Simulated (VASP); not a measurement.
# C (Fd-3m) in VASP: a series of runs, part 2 of 2

VASP 6.6.1.

### Step 5. Elastic constants, PBEsol

This run uses another cell than the first one, of 5.56 Å³/atom, 1.023 times its volume.

INCAR reads:

```
SYSTEM = C
ALGO = Normal
EDIFF = 1E-8
ENCUT = 600
GGA = PS
IBRION = 6
ISIF = 3
ISMEAR = 0
LASPH = .TRUE.
LCHARG = .FALSE.
LREAL = .FALSE.
LWAVE = .FALSE.
NELM = 80
NFREE = 2
NSW = 1
POTIM = 0.015
PREC = Accurate
SIGMA = 0.01
```

KPOINTS reads:

```
k-points
0
G
  10 10 10
  0 0 0
```

POSCAR reads:

```
C
1.0
    0.0000000000      1.7717304618      1.7717304618
    1.7717304618      0.0000000000      1.7717304618
    1.7717304618      1.7717304618      0.0000000000
C
2
Direct
    0.5000000000      0.5000000000      0.5000000000
    0.7500000000      0.7500000000      0.7500000000
```

Potentials or basis: VASP PAW PBE potentials, release 64 (C).

Command:

```console
> cat potpaw_PBE.64/C/POTCAR > POTCAR
> mpirun -np 1 vasp_std > vasp.out
```

OUTCAR:

```text
SYSTEM = C
   EDIFF = 1E-8
   ENCUT = 600
   GGA = PS
   IBRION = 6
   ISIF = 3
   ISMEAR = 0
   LASPH = .TRUE.
   LREAL = .FALSE.
   NELM = 80
   NFREE = 2
   NSW = 1
   POTIM = 0.015
   PREC = Accurate

 ion  position               nearest neighbor table
   1  0.500  0.500  0.500-   2 1.53   2 1.53   2 1.53   2 1.53
   2  0.750  0.750  0.750-   1 1.53   1 1.53   1 1.53   1 1.53

  LATTYP: Found a face centered cubic cell.
 ALAT       =     3.5434609236

  Lattice vectors:

 A1 = (   0.0000000000,   1.7717304618,   1.7717304618)
 A2 = (   1.7717304618,   0.0000000000,   1.7717304618)
 A3 = (   1.7717304618,   1.7717304618,   0.0000000000)

Analysis of symmetry for initial positions (statically):
=====================================================================
 Subroutine PRICEL returns:
 Original cell was already a primitive cell.

 Routine SETGRP: Setting up the symmetry group for a
 face centered cubic supercell.

 Subroutine GETGRP returns: Found 48 space group operations
 (whereof 24 operations were pure point group operations)
 out of a pool of 48 trial point group operations.

The static configuration has the point symmetry T_d .
 The point group associated with its full space group is O_h .

Analysis of symmetry for dynamics (positions and initial velocities):
=====================================================================
 Subroutine PRICEL returns:
 Original cell was already a primitive cell.

 Routine SETGRP: Setting up the symmetry group for a
 face centered cubic supercell.

 Subroutine GETGRP returns: Found 48 space group operations
 (whereof 24 operations were pure point group operations)
 out of a pool of 48 trial point group operations.

The dynamic configuration has the point symmetry T_d .
 The point group associated with its full space group is O_h .

 Subroutine INISYM returns: Found 48 space group operations
 (whereof 24 operations are pure point group operations),
 and found     1 'primitive' translations

----------------------------------------------------------------------------------------

                                     Primitive cell

  volume of cell :      11.1230

  direct lattice vectors                    reciprocal lattice vectors
     0.000000000  1.771730462  1.771730462    -0.282209970  0.282209970  0.282209970
     1.771730462  0.000000000  1.771730462     0.282209970 -0.282209970  0.282209970
     1.771730462  1.771730462  0.000000000     0.282209970  0.282209970 -0.282209970

  length of vectors
     2.505605248  2.505605248  2.505605248     0.488802006  0.488802006  0.488802006

  position of ions in fractional coordinates (direct lattice)
     0.500000000  0.500000000  0.500000000
     0.750000000  0.750000000  0.750000000

  ion indices of the primitive-cell ions
   primitive index   ion index
                 1           1
                 2           2

[... 489 lines left out ...]
      1      -7.2702      2.00000
      2       1.5958      2.00000
      3       3.7620      2.00000
      4       4.4972      2.00000
      5      14.6978      0.00000
      6      17.8134      0.00000
      7      23.8601      0.00000
      8      23.9006      0.00000

 [... further k-points ...]

[... ionic steps 4 to 12 ...]

--------------------------------------- Ionic step       13  -------------------------------------------

 number of electron       7.9999999 magnetization

------------------------ aborting loop because EDIFF is reached ----------------------------------------
[... 67 lines left out ...]
--------------------------------------- Ionic step       15  -------------------------------------------

 number of electron       7.9999999 magnetization

 Free energy of the ion-electron system (eV)
  ---------------------------------------------------
  ext. energy  EPLUGINS =         0.00000000
  ---------------------------------------------------
  free energy    TOTEN  =       -19.24788315 eV

  energy without entropy =      -19.24788315  energy(sigma->0) =      -19.24788315

 E-fermi :  10.2974     XC(G=0): -13.5300

 val. band max:       10.2281579622   @ k =   0.0000   0.0000   0.0000
 cond. band min:      14.0685175784   @ k =   0.4000   0.4000   0.0000
 fundamental gap:      3.8403596163
 Fermi energy:        10.2974010189

 k-point     1 :       0.0000    0.0000    0.0000
  band No.  band energies     occupation
      1     -11.7933      2.00000
      2       9.7601      2.00000
      3       9.9974      2.00000
      4      10.2282      2.00000
      5      15.3836      0.00000
      6      15.5835      0.00000
      7      15.7945      0.00000
      8      23.8116      0.00000
[... 282 lines left out ...]
  FREE ENERGIE OF THE ION-ELECTRON SYSTEM (eV)
  ---------------------------------------------------
  free  energy   TOTEN  =       -19.2478831523 eV

  energy  without entropy=      -19.2478831523  energy(sigma->0) =      -19.24788315

 INTERNAL STRAIN TENSORS FROM STRAINED CELLS
 ============================================

 INTERNAL STRAIN TENSOR FOR ION    1 for displacements in x,y,z  (eV/Angst):
          X           Y           Z          XY          YZ          ZX
  --------------------------------------------------------------------------------
  x    -0.00000    -0.00000    -0.00000    -0.00000     4.55370     0.00000
  y    -0.00000     0.00000    -0.00000     0.00000     0.00000     4.55349
  z    -0.00000    -0.00000    -0.00000     4.55422     0.00000     0.00000

 INTERNAL STRAIN TENSORS FROM DISPLACED ATOMS
 ============================================

 INTERNAL STRAIN TENSOR FOR ION    1 for displacements in x,y,z  (eV/Angst):
          X           Y           Z          XY          YZ          ZX
  --------------------------------------------------------------------------------
  x     0.00000     0.00000     0.00000     0.00000     4.55176     0.00000
  y     0.00000     0.00000     0.00000     0.00000     0.00000     4.55176
  z     0.00000     0.00000     0.00000     4.55176     0.00000     0.00000

 INTERNAL STRAIN TENSOR FOR ION    2 for displacements in x,y,z  (eV/Angst):
          X           Y           Z          XY          YZ          ZX
  --------------------------------------------------------------------------------
  x     0.00000     0.00000     0.00000     0.00000    -4.55176     0.00000
  y     0.00000     0.00000     0.00000     0.00000     0.00000    -4.55176
  z     0.00000     0.00000     0.00000    -4.55176     0.00000     0.00000

 Eigenvectors and eigenvalues of the dynamical matrix
 ----------------------------------------------------

   1 f  =   39.613865 THz   248.901255 2PiTHz 1321.376308 cm-1   163.829708 meV
             X         Y         Z           dx          dy          dz
      1.771730  1.771730  1.771730     0.707107    0.000000    0.000000
      2.657596  2.657596  2.657596    -0.707107    0.000000    0.000000
[... 16 lines left out ...]
   5 f  =    0.000000 THz     0.000000 2PiTHz    0.000000 cm-1     0.000000 meV
             X         Y         Z           dx          dy          dz
      1.771730  1.771730  1.771730     0.707107    0.000000    0.000000
      2.657596  2.657596  2.657596     0.707107    0.000000    0.000000

   6 f/i=    0.000000 THz     0.000003 2PiTHz    0.000014 cm-1     0.000002 meV
             X         Y         Z           dx          dy          dz
      1.771730  1.771730  1.771730     0.000000    0.358781    0.609325
      2.657596  2.657596  2.657596     0.000000    0.358781    0.609325

--------------------------------------------------------------------------------------------------------

 ELASTIC MODULI CONTR FROM IONIC RELAXATION (kBar)
 Direction    XX          YY          ZZ          XY          YZ          ZX
 --------------------------------------------------------------------------------
 XX           0.0000      0.0000      0.0000      0.0000      0.0000      0.0000
 YY           0.0000      0.0000      0.0000      0.0000      0.0000      0.0000
 ZZ           0.0000      0.0000      0.0000      0.0000      0.0000      0.0000
 XY           0.0000      0.0000      0.0000    -77.3935      0.0000      0.0000
 YZ           0.0000      0.0000      0.0000      0.0000    -77.3935      0.0000
 ZX           0.0000      0.0000      0.0000      0.0000      0.0000    -77.3935
 --------------------------------------------------------------------------------

 TOTAL ELASTIC MODULI (kBar)
 Direction    XX          YY          ZZ          XY          YZ          ZX
 --------------------------------------------------------------------------------
 XX       10859.3146   1484.5916   1484.5916     -0.0000      0.0000     -0.0000
 YY        1484.5916  10859.3146   1484.5916      0.0000      0.0000      0.0000
 ZZ        1484.5916   1484.5916  10859.3146      0.0000      0.0000     -0.0000
 XY          -0.0000      0.0000      0.0000   5867.7249      0.0000      0.0000
 YZ           0.0000      0.0000      0.0000      0.0000   5867.7249      0.0000
 ZX          -0.0000      0.0000     -0.0000      0.0000      0.0000   5867.7249
 --------------------------------------------------------------------------------
```

OSZICAR:

```text
N       E                     dE             d eps       ncg     rms          rms(c)
DAV:   1     0.126831654205E+01    0.12683E+01   -0.54741E+03   776   0.108E+03
[... 139 lines left out ...]
DAV:   1    -0.192486382082E+02   -0.75507E-03   -0.13656E+00  2760   0.109E+01    0.253E-01
DAV:   2    -0.192483409136E+02    0.29729E-03   -0.67920E-03  3808   0.921E-01    0.149E-01
DAV:   3    -0.192478893285E+02    0.45159E-03   -0.12162E-03  3192   0.319E-01    0.162E-02
DAV:   4    -0.192478861472E+02    0.31813E-05   -0.51485E-05  3088   0.805E-02    0.952E-03
DAV:   5    -0.192478831353E+02    0.30118E-05   -0.87188E-06  3832   0.255E-02    0.889E-04
DAV:   6    -0.192478831551E+02   -0.19778E-07   -0.35457E-07  2928   0.663E-03    0.455E-04
DAV:   7    -0.192478831523E+02    0.27942E-08   -0.99958E-09  2040   0.975E-04
  15 F= -.19247883E+02 E0= -.19247883E+02  d E =-.848668E-26
```

Wall time 63 s (1 thread of Intel Xeon 6975P-C (Granite Rapids), shared host); peak memory 0.16 GiB.

What came out:

* Elastic constants C11, C12, C44: 1090, 153, 587 GPa
* Voigt bulk modulus: 465 GPa
* Highest phonon frequency at Γ: 1321 cm⁻¹

Phonon frequencies in cm⁻¹ (negative: imaginary):
| q point | frequencies |
| --- | --- |
| (0.000, 0.000, 0.000) | 0 0 0 1321 1321 1321 |

Elastic tensor in Voigt notation (GPa, in the Cartesian axes of the cell as first typed):
```
1090  153  153    0    0    0
 153 1090  153    0    0    0
 153  153 1090    0    0    0
   0    0    0  587    0    0
   0    0    0    0  587    0
   0    0    0    0    0  587
```

Clamped-ion elastic tensor (GPa):
```
1090  153  153    0    0    0
 153 1090  153    0    0    0
 153  153 1090    0    0    0
   0    0    0  595    0    0
   0    0    0    0  595    0
   0    0    0    0    0  595
```

Pressure term: the cell is under a pressure of 4.5 GPa, the mean of the first three numbers on OUTCAR's first "in kB" line. By the convention of its IBRION = 6 tables, VASP leaves the pressure out of the nine constants of the upper-left block (C11, C12, …, C33). The slopes of stress against strain, which give the moduli and decide stability, include it. So 4.5 GPa was added to those nine, and the others, such as C44, are unchanged. That makes C11 1090 GPa in place of 1086, and the Voigt bulk modulus 465 GPa in place of 461. The table in the OUTCAR excerpt is as VASP printed it.

Caveat: the cell is under stress, which shifts elastic constants; the PAW data sets were made with another functional, which shifts forces and pressure a little.
